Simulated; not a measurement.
# The cost of calculations on C5H5F3O

C5H5F3O (SMILES O=CC1(C(F)(F)F)CC1) has 14 atoms, and is taken here as neutral and with spin multiplicity 1. A run at the CCSD(T)/def2-SVP level (151 basis functions) took 2.9 min, on 2 threads of an Intel Xeon at 2.5 GHz (Skylake/Cascade Lake). Every run below took under five minutes.

Neighbour distances: C–F 1.35 Å, C–O 1.21 Å, C–C 1.49 to 1.52 Å, C–H 1.09 to 1.12 Å. Single points, run with an electronic-structure code. Hardware for each run: 2 threads of an Intel Xeon at 2.5 GHz (Skylake/Cascade Lake).

| Method | Basis | Energy (hartree) | Correlation energy (hartree) | Wall time | Notes |
| --- | --- | --- | --- | --- | --- |
| MP2 | def2-TZVPP (349 functions) | −567.42038 | −1.77701 | 48 s | 9 frozen orbitals |
| CCSD(T) | def2-SVP (151 functions) | −566.44760 | −1.47924 | 2.9 min | 9 frozen orbitals |

No ratio is drawn from the two times, since the runs differ in settings.

Another geometry was used too. Neighbour distances: C–F 1.34 Å, C–O 1.20 Å, C–C 1.48 to 1.52 Å, C–H 1.08 to 1.10 Å. Single point, computed with an electronic-structure code. Settings: def2-SVP (151 functions); no search from other starts. r²SCAN-D4 took 5.4 s on 2 threads of an Intel Xeon at 2.5 GHz (Skylake/Cascade Lake). Result: energy −567.57313 hartree, HOMO–LUMO gap 4.53 eV.

The CCSD(T)/def2-SVP run was launched with `dft run input.yaml --threads 2 --pin off --max-ram 5220MiB --events-out events.jsonl --progress --plain --runs-dir runs`.

Times are wall-clock times, each measured once on a shared host, where other jobs can slow it. The times of the program are those of a development build of December 2026. Unless noted, its times include a search for a lower state from other starts. The results hold for the settings shown, and need not be converged.
